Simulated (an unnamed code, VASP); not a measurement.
# The cost of calculations on SnClF

The system is a slab of composition SnClF. A run at the HSE06 level (3 atoms, 6×6×1 k mesh) needed 3.0 min in the unnamed code, on 4 threads of an Intel Xeon Platinum 8259CL (Cascade Lake).

Cell: 3 atoms, edges of 3.802, 3.802 and 29.214 Å, angles of 90°, 90° and 120°. Single points with forces, stress and bands on a path, computed with the unnamed code. Settings: no spin polarisation. Each one ran with 4 threads of an Intel Xeon Platinum 8259CL (Cascade Lake).

| Method | Basis | k mesh | Gap (eV) | Largest force (eV/Å) | Wall time | Notes |
| --- | --- | --- | --- | --- | --- | --- |
| PBE | PAW, 420 eV | 12×12×1 | 2.61 | 0.192 | 7.3 s |  |
| r²SCAN | PAW, 500 eV | 12×12×1 | 2.82 | 0.001 | 15 s | also fields on a grid |
| HF | PAW, 420 eV | 6×6×1 | 9.05 | 0.272 | 4.5 min | also fields on a grid |
| HSE06 | PAW, 420 eV | 6×6×1 | 3.41 | 0.059 | 3.0 min |  |
| PBE0 | PAW, 420 eV | 6×6×1 | 4.12 | 0.059 | 2.9 min |  |

No ratio to PBE is drawn for r²SCAN, HSE06 or PBE0, since the runs differ in settings.

The cell is the same as above. Single points with forces and stress, run with VASP 6.6.1. Settings: no spin polarisation.

| Method | Basis | k mesh | Gap (eV) | Largest force (eV/Å) | Notes |
| --- | --- | --- | --- | --- | --- |
| PBE | PAW (Cl, F, Sn_d), 520 eV | 12×12×1 | 2.61 | 0.199 |  |
| r²SCAN | PAW (Cl, F, Sn_d), 580 eV | 12×12×1 | 2.82 | 0.021 | also fields on a grid |
| HSE06 | PAW (Cl, F, Sn_d), 520 eV | 6×6×1 | 3.41 | 0.055 |  |

Another structure of this composition, at the start: 3 atoms, edges of 3.845, 3.845 and 29.214 Å, angles of 90°, 90° and 120°. Relaxations of the atoms and part of the cell, computed with the unnamed code. Settings: a 12×12×1 k mesh; no spin polarisation. Hardware for each run: 4 threads of an Intel Xeon Platinum 8259CL (Cascade Lake).

| Method | Basis | Gap (eV) | Wall time |
| --- | --- | --- | --- |
| PBEsol | PAW, 420 eV | 2.47 | 24 s |
| r²SCAN | PAW, 500 eV | 2.82 | 51 s |

No ratio is drawn from the two times, since the runs differ in settings.

Another structure of this composition, at the start: 3 atoms, edges of 4.026, 4.026 and 28.838 Å, angles of 90°, 90° and 120°. Relaxation of the atoms and part of the cell, run with the unnamed code. Further output: fields on a grid. Settings: plane waves to 420 eV with PAW; a 6×6×1 k mesh; no spin polarisation. HSE06 took 3.6 min on 4 threads of an Intel Xeon 6975P-C (Granite Rapids). Result: gap 3.60 eV.

The HSE06 (unnamed code, single point) run was launched with `dft run input.yaml --threads 4 --pin off --max-ram 5529MiB --backend cpu --events-out ev --progress --plain --runs-dir out`.

Times are wall-clock times, each measured once on a shared host, where other jobs can slow it. The unnamed code was a development build of December 2026, and later builds may differ in speed. Gaps lie between the cell's highest filled and lowest empty level on the k mesh. Results belong to these settings; their convergence is not shown here.
